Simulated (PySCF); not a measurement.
# C6H13GeN at 2 levels of theory: results, times and hardware

C6H13GeN (SMILES [NH2][GeH2][CH]1CC1C1CC1) has 21 atoms, and is taken here as neutral and with spin multiplicity 1. An NMR calculation at the PBE0/pcSseg-1 level (225 basis functions) finished in 45 s in PySCF, on 1 thread of an Arm Neoverse V1.

Neighbour distances include: Ge–N 1.84 Å, Ge–C 1.93 Å, C–C 1.49 to 1.51 Å, Ge–H 1.54 to 1.56 Å. NMR calculations, run with PySCF 2.14.0 (with in-house routines). Settings: pcSseg-1 (225 functions); density fitting. Each one ran with 1 thread of an Arm Neoverse V1.
- PBE0 (also field gradients): 45 s; mean C shielding 173.4 ppm, mean H shielding 30.51 ppm, HOMO–LUMO gap 7.92 eV
- mPW1PW91: 40 s; mean C shielding 172.5 ppm, mean H shielding 30.56 ppm, HOMO–LUMO gap 7.96 eV

No ratio is drawn from the two times, since the runs differ in settings.

Times are wall-clock times, each measured once on a shared host, where other jobs can slow it. Results belong to these settings; their convergence is not shown here.
